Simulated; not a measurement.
# Hf3Si4O16 at 3 levels of theory: results, times and hardware

The system is a supercell of composition Hf3Si4O16 with a charge of −1 per cell. A run at the HSE06 level (23 atoms, 1×1×1 shifted k mesh) needed 57 s, on 8 threads of an Intel Xeon Platinum 8375C (Ice Lake), building on an earlier run.

Cell: 23 atoms, edges of 6.647, 6.647 and 6.015 Å, angles of 90°, 11.55 Å³ per atom. Single points with forces, run with an electronic-structure code. Settings: a 1×1×1 shifted k mesh; spin-polarised; total moment held. Hardware for each run: 8 threads of an Intel Xeon Platinum 8375C (Ice Lake).
- PBE (plane waves to 550 eV with PAW (an earlier set)): 6.2 s; gap 0.18 eV, largest force 0.013 eV/Å, net moment 1.00 μB
- r²SCAN (plane waves to 500 eV with PAW (an earlier set)): 11 s; gap 0.31 eV, largest force 0.557 eV/Å, net moment 1.00 μB
- HSE06 (plane waves to 420 eV with PAW (an earlier set); started from an earlier run; also populations, field gradients and analysis of states): 57 s; gap 1.13 eV, largest force 0.813 eV/Å, net moment 1.00 μB

No ratio to PBE is drawn for r²SCAN or HSE06, since the runs differ in settings.

The HSE06 run was launched with `dft run input.yaml --threads 8 --pin off --max-ram 18841MiB --backend cpu --events-out ev --progress --plain --runs-dir out`.

Each time is the wall time of a single run on a host shared with other jobs, which makes it rough. The program was a development build of December 2026, and later builds may differ in speed. With spin, its times can include a search for a lower state. Gaps lie between the cell's highest filled and lowest empty level on the k mesh. The 1×1×1 mesh is coarse, and a denser one would cost more. Results belong to these settings; their convergence is not shown here.
